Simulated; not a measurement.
# What BLYP and CCSD(T) cost for C3H11BSi

C3H11BSi (SMILES CCB[SiH2]C) has 16 atoms, and is taken here as neutral and with spin multiplicity 1. A run at the CCSD(T)/def2-TZVPP level (320 basis functions) took 24 min, on 4 threads of an Arm Neoverse V1.

Neighbour distances include: Si–C 1.88 Å, B–Si 2.02 Å, C–C 1.52 Å, B–C 1.55 Å. Single points, computed with an electronic-structure code. Each one ran with 4 threads of an Arm Neoverse V1.

| Method | Basis | Energy (hartree) | Correlation energy (hartree) | HOMO–LUMO gap (eV) | Dipole (D) | Wall time | Notes |
| --- | --- | --- | --- | --- | --- | --- | --- |
| BLYP-D4 | def2-TZVPP (320 functions) | −435.24433 | – | 3.78 | – | 3.4 s |  |
| revPBE-D4 | def2-TZVPP (320 functions) | −435.24941 | – | 3.78 | – | 3.2 s |  |
| B97M-V | def2-TZVPP (320 functions) | −435.26749 | – | 4.26 | – | 15 s |  |
| r²SCAN-D4 | def2-TZVPP (320 functions) | −435.20140 | – | 4.27 | 0.71 | 7.5 s | also forces |
| CAM-B3LYP-D4 | def2-TZVPP (320 functions) | −435.24619 | – | 8.37 | – | 6.0 s |  |
| HSE06-D4 | def2-TZVPP (320 functions) | −435.00272 | – | 5.10 | – | 5.5 s |  |
| PBE0-D4 | def2-TZVPP (320 functions) | −435.02034 | – | 5.89 | – | 4.8 s |  |
| PBE-QIDH | def2-TZVPP (320 functions) | −434.90628 | – | – | – | 9.5 s | 9 frozen orbitals |
| MP2 | def2-QZVPP (628 functions) | −434.49698 | −0.80733 | – | – | 48 s | 9 frozen orbitals |
| RPA@PBE | def2-TZVPP (320 functions) | −434.98274 | −1.36264 | – | – | 9.5 s | 9 frozen orbitals |
| CCSD(T) | def2-TZVPP (320 functions) | −434.53574 | −0.86198 | – | – | 24 min | 9 frozen orbitals |

At the same numerical settings on the same kind of machine, PBE-QIDH/def2-TZVPP took about 2.8 times as long as BLYP-D4/def2-TZVPP, RPA@PBE/def2-TZVPP about 2.8 times and CCSD(T)/def2-TZVPP about 420 times. No ratio to BLYP-D4/def2-TZVPP is drawn for r²SCAN-D4/def2-TZVPP or MP2/def2-QZVPP, since the runs differ in settings.

The CCSD(T)/def2-TZVPP run was launched with `dft run in.yaml --threads 4 --pin off --events-out ev --progress --plain --max-ram 10444MiB`.

Each time is the wall time of a single run on a shared host, where other jobs can slow it. The program was a development build of December 2026, and later builds may differ in speed. Unless noted, its times include a search for a lower state from other starts. The results hold for the settings shown, and need not be converged.
